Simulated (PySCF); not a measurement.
# The cost of calculations on C5H3F3O

C5H3F3O (SMILES C=C1C(F)=C1OC(F)F) has 12 atoms, and is taken here as neutral and with spin multiplicity 1. An NMR calculation at the HSE06/pcSseg-1 level (168 basis functions) finished in 29 s in PySCF, on 1 thread of an Arm Neoverse V2.

Neighbour distances: C–F 1.31 to 1.35 Å, C–O 1.34 to 1.37 Å, C–C 1.31 to 1.47 Å, C–H 1.07 to 1.10 Å. NMR calculations with field gradients, run with PySCF 2.14.0 (with in-house routines). Settings: pcSseg-1 (168 functions); density fitting. Hardware for each run: 1 thread of an Arm Neoverse V2.

| Method | Mean C shielding (ppm) | Mean H shielding (ppm) | HOMO–LUMO gap (eV) | Wall time | Notes |
| --- | --- | --- | --- | --- | --- |
| HSE06 | 73.4 | 27.01 | 5.78 | 29 s | also fields on a grid |
| PBE0 | 74.3 | 27.00 | 6.57 | 18 s |  |

No cost ratio is given, since the runs differ in settings.

Times are wall-clock times, each measured once on a shared host, where other jobs can slow it. Results belong to these settings; their convergence is not shown here.
